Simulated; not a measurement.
# The cost of calculations on SiPF2

SiPF2 (SMILES FP(F)#[Si-]) has 4 atoms, and is taken here with a charge of −1 and with spin multiplicity 1. A run at the r²SCAN-D4/def2-SVPD level (94 basis functions) finished in 1.2 s, on 1 thread of an Intel Xeon 6975P-C (Granite Rapids). Every run below took under ten seconds.

Neighbour distances: Si–P 2.16 Å, P–F 1.70 to 1.88 Å. Single points, run with an electronic-structure code. Each one ran with 1 thread of an Intel Xeon 6975P-C (Granite Rapids).

| Method | Basis | Energy (hartree) | HOMO–LUMO gap (eV) | Wall time | Notes |
| --- | --- | --- | --- | --- | --- |
| r²SCAN-D4 | def2-SVPD (94 functions) | −830.06002 | 0.32 | 1.2 s | no search from other starts |
| HF | STO-3G (28 functions) | −818.22669 | – | 0.14 s |  |

No cost ratio is given, since the runs differ in settings. The highest filled level lies above zero in at least one run, where the extra charge is then held only by the finite basis.

The r²SCAN-D4/def2-SVPD run was launched with `dft run input.yaml --threads 1 --pin off --max-ram 2610MiB --events-out events.jsonl --progress --plain --runs-dir runs`.

Times are wall-clock times, each measured once on a host shared with other jobs, which makes it rough. The program was a development build of December 2026, and later builds may differ in speed. Unless noted, its times include a search for a lower state from other starts. Results belong to these settings; their convergence is not shown here.
